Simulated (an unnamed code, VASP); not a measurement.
# BePbN2 at 2 levels of theory: results, times and hardware

The system is a crystal of composition BePbN2. A relaxation of cell and atoms at the r²SCAN+rVV10 level (8 atoms, 8×8×8 k mesh) needed 52 s in the unnamed code, on 4 threads of an Arm Neoverse V1.

Starting cell: 8 atoms, space group I4_1/amd, edges of 5.265 Å, angles of 127.7°, 127.7° and 77.2°, 11.10 Å³ per atom. Relaxation of cell and atoms, run with the unnamed code. Settings: plane waves to 500 eV with PAW; an 8×8×8 k mesh; no spin polarisation. r²SCAN+rVV10 took 52 s on 4 threads of an Arm Neoverse V1. Result: relaxed volume 10.93 Å³/atom, no gap.

The cell is the same as at the start above. Single point with forces and stress, run with VASP 6.6.1. Settings: plane waves to 600 eV with PAW (Be, N, Pb_d); a 6×6×6 k mesh; no spin polarisation; PBEsol with 1 MPI rank on an Intel Xeon. Result: no gap, pressure 0.1 GPa, largest force 0.010 eV/Å.

The r²SCAN+rVV10 run was launched with `dft run input.yaml --threads 4 --pin off --max-ram 4608MiB --backend cpu --events-out ev --progress --plain --runs-dir out`.

Times are wall-clock times, each measured once on a host shared with other jobs, which makes it rough. The times of the unnamed code are those of a development build of December 2026. The results hold for the settings shown, and need not be converged.
